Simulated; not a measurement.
# B3S3Cl3 at 4 levels of theory: results, times and hardware

B3S3Cl3 has 9 atoms, and is taken here with a charge of +1 and with spin multiplicity 2. A run at the CCSD(T)/def2-SVP level (150 basis functions) needed 7.5 s, on one NVIDIA H100 GPU and 2 threads of an AMD EPYC 7R13 (Zen 3), building on an earlier run.

Neighbour distances: B–Cl 1.77 Å, B–S 1.82 Å. Single points, computed with an electronic-structure code. Settings: unrestricted; no search from other starts. Each run used one NVIDIA H100 GPU and 2 threads of an AMD EPYC 7R13 (Zen 3).

| Method | Basis | Energy (hartree) | Correlation energy (hartree) | Wall time | Notes |
| --- | --- | --- | --- | --- | --- |
| PBE-D4 | def2-TZVP (315 functions) | −2648.60819 | – | 15 s | started from an earlier run |
| LC-ωPBE | def2-TZVP (315 functions) | −2648.92831 | – | 10 s | started from an earlier run |
| PBE0-D4 | def2-TZVP (315 functions) | −2648.80594 | – | 9.5 s |  |
| CCSD(T) | def2-SVP (150 functions) | −2645.33587 | −1.12050 | 7.5 s | 33 frozen orbitals; started from an earlier run |

No ratio to PBE-D4/def2-TZVP is drawn for LC-ωPBE/def2-TZVP, PBE0-D4/def2-TZVP or CCSD(T)/def2-SVP, because of different settings or a start from an earlier run.

The CCSD(T)/def2-SVP run was launched with `dft run in.yaml --threads 2 --pin off --events-out ev --progress --plain --max-ram 32768MiB --backend cuda --devices 0, --max-vram 18GiB`.

Times are wall-clock times, each measured once on a shared host, where other jobs can slow it. Other jobs may have used the GPU too. The times of the program are those of a development build of December 2026. Results belong to these settings; their convergence is not shown here.
